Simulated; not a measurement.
# How long does r²SCAN take for CH6AlSi2?

CH6AlSi2 has 10 atoms, and is taken here with a charge of +1 and with spin multiplicity 1. A run at the r²SCAN-D4/def2-SVP level (98 basis functions) needed 4.8 s, on 1 thread of an Intel Xeon at 2.7 GHz. Every run below took under ten seconds.

Neighbour distances include: Si–Si 2.33 Å, Al–Si 2.47 to 2.61 Å, Si–C 1.91 Å, Si–H 1.51 Å. Single points, computed with an electronic-structure code. Each run used 1 thread of an Intel Xeon at 2.7 GHz.
- r²SCAN-D4 (def2-SVP, 98 functions; no search from other starts): 4.8 s; energy −862.37879 hartree, HOMO–LUMO gap 2.27 eV
- HF (STO-3G, 38 functions): 0.49 s; energy −850.82820 hartree

No cost ratio is given, since the runs differ in settings.

The r²SCAN-D4/def2-SVP run was launched with `dft run input.yaml --threads 1 --pin off --max-ram 2610MiB --events-out events.jsonl --progress --plain --runs-dir runs`.

Each time is the wall time of a single run on a shared host, where other jobs can slow it. The times of the program are those of a development build of December 2026. Unless noted, its times include a search for a lower state from other starts. Results belong to these settings; their convergence is not shown here.
